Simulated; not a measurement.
# Timings for C4H5FO3S: r²SCAN, CCSD(T) and more

C4H5FO3S (SMILES OC(O)=COC(=S)CF) has 14 atoms, and is taken here as neutral and with spin multiplicity 1. A run at the CCSD(T)/def2-SVP level (155 basis functions) took 2.4 min, on 2 threads of an Arm Neoverse V2. Every run below took under five minutes.

Neighbour distances include: C–S 1.64 Å, C–F 1.38 Å, C–O 1.32 to 1.39 Å, C–C 1.35 to 1.52 Å. Single points, computed with an electronic-structure code. Each one ran with 2 threads of an Arm Neoverse V2.

| Method | Basis | Energy (hartree) | Correlation energy (hartree) | Wall time | Notes |
| --- | --- | --- | --- | --- | --- |
| MP2 | def2-TZVPP (360 functions) | −877.85767 | −1.75941 | 26 s | 13 frozen orbitals |
| CCSD(T) | def2-SVP (155 functions) | −876.86243 | −1.47692 | 2.4 min | 13 frozen orbitals |

No ratio is drawn from the two times, since the runs differ in settings.

Another geometry was used too. Neighbour distances include: C–S 1.63 Å, C–F 1.37 Å, C–O 1.32 to 1.38 Å, C–C 1.34 to 1.51 Å. Single point, run with an electronic-structure code. Settings: def2-SVP (155 functions); no search from other starts. r²SCAN-D4 took 4.5 s on 2 threads of an Arm Neoverse V2. Result: energy −878.34507 hartree, HOMO–LUMO gap 3.29 eV.

The CCSD(T)/def2-SVP run was launched with `dft run input.yaml --threads 2 --pin off --max-ram 5220MiB --events-out events.jsonl --progress --plain --runs-dir runs`.

Each time is the wall time of a single run on a shared host, where other jobs can slow it. The times of the program are those of a development build of December 2026. Unless noted, its times include a search for a lower state from other starts. The results hold for the settings shown, and need not be converged.
